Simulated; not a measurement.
# How long does CCSD(T) take for C2H4AlBr?

C2H4AlBr has 8 atoms, and is taken here as neutral and with spin multiplicity 1. A run at the CCSD(T)/def2-TZVPP level (208 basis functions) finished in 2.0 min, on 2 threads of an Arm Neoverse V2. Every run below took under five minutes.

Neighbour distances include: Al–Br 2.53 Å, C–Br 2.07 Å, Al–C 1.90 to 1.93 Å, C–C 1.54 Å. Single points, run with an electronic-structure code. Each run used 2 threads of an Arm Neoverse V2.

| Method | Basis | Energy (hartree) | Correlation energy (hartree) | HOMO–LUMO gap (eV) | Dipole (D) | Wall time | Notes |
| --- | --- | --- | --- | --- | --- | --- | --- |
| LDA | def2-TZVPP (208 functions) | −2889.82943 | – | 3.15 | – | 1.6 s |  |
| BLYP-D4 | def2-TZVPP (208 functions) | −2895.17604 | – | 3.28 | – | 3.2 s |  |
| B97M-V | def2-TZVPP (208 functions) | −2894.66219 | – | 3.88 | – | 14 s |  |
| r²SCAN-D4 | def2-TZVPP (208 functions) | −2895.08857 | – | 3.74 | 0.84 | 7.5 s | also forces |
| BHLYP-D4 | def2-TZVPP (208 functions) | −2895.12157 | – | 7.52 | – | 4.5 s |  |
| HSE06-D4 | def2-TZVPP (208 functions) | −2894.66634 | – | 4.63 | – | 4.6 s |  |
| PBE0-D4 | def2-TZVPP (208 functions) | −2894.67286 | – | 5.41 | – | 4.3 s |  |
| B2PLYP | def2-TZVPP (208 functions) | −2894.59960 | – | – | – | 7.5 s | 16 frozen orbitals |
| MP2 | def2-QZVPP (393 functions) | −2893.45732 | −1.03749 | – | – | 26 s | 16 frozen orbitals |
| RPA@PBE | def2-TZVPP (208 functions) | −2893.42826 | −1.11975 | – | – | 6.5 s | 16 frozen orbitals |
| CCSD(T) | def2-TZVPP (208 functions) | −2893.11205 | −0.75206 | – | – | 2.0 min | 16 frozen orbitals |

At the same numerical settings on the same kind of machine, B2PLYP/def2-TZVPP took about 4.7 times as long as LDA/def2-TZVPP, RPA@PBE/def2-TZVPP about 4.1 times and CCSD(T)/def2-TZVPP about 76 times. No ratio to LDA/def2-TZVPP is drawn for r²SCAN-D4/def2-TZVPP or MP2/def2-QZVPP, since the runs differ in settings.

The CCSD(T)/def2-TZVPP run was launched with `dft run in.yaml --threads 2 --pin off --events-out ev --progress --plain --max-ram 4352MiB`.

Times are wall-clock times, each measured once on a host shared with other jobs, which makes it rough. The program was a development build of December 2026, and later builds may differ in speed. Unless noted, its times include a search for a lower state from other starts. The results hold for the settings shown, and need not be converged.
